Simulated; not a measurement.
How long does r²SCAN take for CH5AlMgSn?

CH5AlMgSn has 9 atoms, and is taken here as neutral and with spin multiplicity 1. A run at the r²SCAN-D4/def2-SVP level (101 basis functions) needed 2.5 s, on 2 threads of an Arm Neoverse V1. Every run below took under ten seconds.

Neighbour distances include: Mg–Sn 2.61 Å, Sn–C 2.11 Å, Mg–Al 2.82 Å, Al–C 2.09 Å. Single points, computed with an electronic-structure code. Each one ran with 2 threads of an Arm Neoverse V1.

Method     Basis                     Energy (hartree)  Wall time  Notes
r²SCAN-D4  def2-SVP (101 functions)  −697.69768        2.5 s      no search from other starts; core potential
HF         STO-3G (55 functions)     −6439.62450       0.50 s

No cost ratio is given, since the runs differ in settings.

The r²SCAN-D4/def2-SVP run was launched with:
    dft run input.yaml --threads 2 --pin off --max-ram 4350MiB --events-out events.jsonl --progress --plain --runs-dir runs

Times are wall-clock times, each measured once on a host shared with other jobs, which makes it rough. The program was a development build of December 2026, and later builds may differ in speed. Unless noted, its times include a search for a lower state from other starts. The results hold for the settings shown, and need not be converged.
